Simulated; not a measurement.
Timings for ZrRu2Al: PBE and r²SCAN

The system is a crystal of composition ZrRu2Al. A relaxation of cell and atoms at the r²SCAN level (4 atoms, 12×12×12 k mesh) needed 1.7 min, on 1 thread of an Arm Neoverse V1. Every run below took under five minutes.

Starting cell: 4 atoms, space group Fm-3m, edges of 4.450 Å, angles of 60°, 15.57 Å³ per atom. Relaxations of cell and atoms, computed with an electronic-structure code. Settings: a 12×12×12 k mesh; no spin polarisation.

Method  Basis        Relaxed volume (Å³/atom)  Gap (eV)  Wall time  Hardware
PBE     PAW, 420 eV  15.55                     none      19 s       1 thread, Intel Xeon Platinum 8488C (Sapphire Rapids)
r²SCAN  PAW, 500 eV  15.30                     none      1.7 min    1 thread, Arm Neoverse V1

No ratio is drawn from the two times, since the runs differ in hardware and settings.

The r²SCAN run was launched with:
    dft run input.yaml --threads 1 --pin off --max-ram 2560MiB --backend cpu --events-out ev --progress --plain --runs-dir out

Times are wall-clock times, each measured once on a host shared with other jobs, which makes it rough. The times of the program are those of a development build of December 2026. Results belong to these settings; their convergence is not shown here.
